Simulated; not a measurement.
How long does CCSD(T) take for CH10OSi2?

CH10OSi2 has 14 atoms, and is taken here as neutral and with spin multiplicity 1. A run at the CCSD(T)/def2-TZVPP level (286 basis functions) finished in 60 s, on 8 threads of an Intel Xeon Platinum 8259CL (Cascade Lake). Every run below took under five minutes.

Neighbour distances include: Si–Si 2.35 Å, Si–C 1.87 Å, Si–H 1.49 Å, O–H 0.96 Å. No bond of normal length joins CH8Si2 and H2O, which come within 2.69 Å. The geometry need not be a minimum. Single points, run with an electronic-structure code. Each run used 8 threads of an Intel Xeon Platinum 8259CL (Cascade Lake).

Method     Basis                       Energy (hartree)  Correlation energy (hartree)  HOMO–LUMO gap (eV)  Wall time  Notes
BLYP-D4    def2-TZVPP (286 functions)  −698.35850        –                             –                   1.6 s
PBE-D4     def2-TZVPP (286 functions)  −697.95337        –                             –                   1.4 s
B97M-V     def2-TZVPP (286 functions)  −698.23093        –                             –                   4.4 s
r²SCAN-D4  def2-TZVPP (286 functions)  −698.28115        –                             –                   2.2 s
HF         STO-3G (38 functions)       −688.25092        –                             –                   0.15 s
B3LYP-D4   def2-TZVPP (286 functions)  −698.47179        –                             –                   1.9 s
PBE0-D4    def2-TZVPP (286 functions)  −698.02578        –                             7.94                2.1 s
ωB97M-V    def2-TZVPP (286 functions)  −698.28227        –                             –                   4.6 s
PBE-QIDH   def2-TZVPP (286 functions)  −697.83434        –                             –                   3.5 s      12 frozen orbitals
MP2        def2-QZVPP (554 functions)  −697.27141        −0.75829                      –                   14 s       12 frozen orbitals
RPA@PBE    def2-TZVPP (286 functions)  −697.69262        −1.25752                      –                   4.0 s      12 frozen orbitals
CCSD(T)    def2-TZVPP (286 functions)  −697.28613        −0.79664                      –                   60 s       12 frozen orbitals

At the same numerical settings on the same kind of machine, PBE-QIDH/def2-TZVPP took about 2.5 times as long as PBE-D4/def2-TZVPP, RPA@PBE/def2-TZVPP about 2.8 times and CCSD(T)/def2-TZVPP about 43 times. No ratio to PBE-D4/def2-TZVPP is drawn for MP2/def2-QZVPP, since the runs differ in settings.

The CCSD(T)/def2-TZVPP run was launched with:
    dft run in.yaml --threads 8 --pin off --events-out ev --progress --plain --max-ram 19148MiB

Times are wall-clock times, each measured once on a shared host, where other jobs can slow it. The program was a development build of December 2026, and later builds may differ in speed. Unless noted, its times include a search for a lower state from other starts. The results hold for the settings shown, and need not be converged.
